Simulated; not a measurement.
# The cost of calculations on Sn3O4

Sn3O4 has 7 atoms, and is taken here as neutral and with spin multiplicity 1. A run at the CCSD(T)/def2-SVP level (134 basis functions) needed 42 s, on 4 threads of an Arm Neoverse V2, building on an earlier run. Every run below took under a minute.

Neighbour distances: Sn–Sn 3.27 to 3.47 Å, Sn–O 1.94 to 2.31 Å, O–O 1.49 Å. Single points, computed with an electronic-structure code. Settings: no search from other starts. Each run used 4 threads of an Arm Neoverse V2.

| Method | Basis | Energy (hartree) | Correlation energy (hartree) | HOMO–LUMO gap (eV) | Dipole (D) | Wall time | Notes |
| --- | --- | --- | --- | --- | --- | --- | --- |
| BLYP-D4 | def2-TZVP (274 functions) | −943.92365 | – | 2.44 | – | 3.6 s | core potential; started from an earlier run |
| PBE-D4 | def2-TZVP (274 functions) | −943.77087 | – | 2.48 | 2.29 | 4.1 s | core potential; started from an earlier run; also forces |
| r²SCAN-D4 | def2-TZVP (274 functions) | −944.15462 | – | 2.79 | – | 7.0 s | core potential; started from an earlier run |
| HF | STO-3G (101 functions) | −18185.30881 | – | 8.79 | – | 1.6 s |  |
| B3LYP-D4 | def2-TZVP (274 functions) | −944.27919 | – | 3.79 | – | 6.0 s | core potential; started from an earlier run |
| HSE06-D4 | def2-TZVP (274 functions) | −943.72733 | – | 3.42 | – | 7.0 s | core potential; started from an earlier run |
| PBE0-D4 | def2-TZVP (274 functions) | −943.74444 | – | 4.17 | – | 6.5 s | core potential; started from an earlier run |
| MP2 | def2-TZVP (274 functions) | −941.58416 | −1.89135 | – | – | 8.5 s | 16 frozen orbitals; core potential; started from an earlier run |
| CCSD(T) | def2-SVP (134 functions) | −940.37214 | −1.09136 | – | – | 42 s | 16 frozen orbitals; core potential; started from an earlier run |

No ratio to PBE-D4/def2-TZVP is drawn for the higher levels, since the runs differ in settings.

The CCSD(T)/def2-SVP run was launched with `dft run in.yaml --threads 4 --pin off --events-out ev --progress --plain --max-ram 4787MiB`.

Each time is the wall time of a single run on a host shared with other jobs, which makes it rough. The times of the program are those of a development build of December 2026. The results hold for the settings shown, and need not be converged.
